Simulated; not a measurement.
What PBE0 and B3LYP cost for HfNH4SCl2F

HfNH4SCl2F has 10 atoms, and is taken here as neutral and with spin multiplicity 1. A geometry optimisation at the B3LYP-D4/def2-SVP level (134 basis functions) needed 50 s, on 4 threads of an Arm Neoverse V2.

Neighbour distances at the start include: Hf–Cl 2.36 to 2.37 Å, Hf–F 1.96 Å, Hf–N 2.01 Å, S–H 1.35 to 1.38 Å. No bond of normal length joins HfNH2Cl2F and H2S, which come within 2.12 Å. Geometry optimisation, run with an electronic-structure code. Settings: def2-SVP (134 functions); core potential. B3LYP-D4 took 50 s on 4 threads of an Arm Neoverse V2. Result: energy −1523.46010 hartree, dipole 1.87 D.

Neighbour distances at the start include: Hf–Cl 2.36 to 2.48 Å, Hf–F 1.89 Å, Hf–N 1.99 Å, S–H 1.35 to 1.38 Å. No bond of normal length joins HfNH2Cl2F and H2S, which come within 2.57 Å. Geometry optimisation, computed with an electronic-structure code. Settings: def2-SVP (134 functions); core potential. PBE0-D4 took 30 s on 4 threads of an Intel Xeon Platinum 8488C (Sapphire Rapids). Result: energy −1522.77557 hartree, dipole 4.26 D.

The B3LYP-D4 run was launched with:
    dft run input.yaml --threads 4 --pin off --max-ram 5120MiB --backend cpu --events-out ev --progress --plain --runs-dir out

Each time is the wall time of a single run on a host shared with other jobs, which makes it rough. The program was a development build of December 2026, and later builds may differ in speed. Unless noted, its times include a search for a lower state from other starts. Results belong to these settings; their convergence is not shown here.
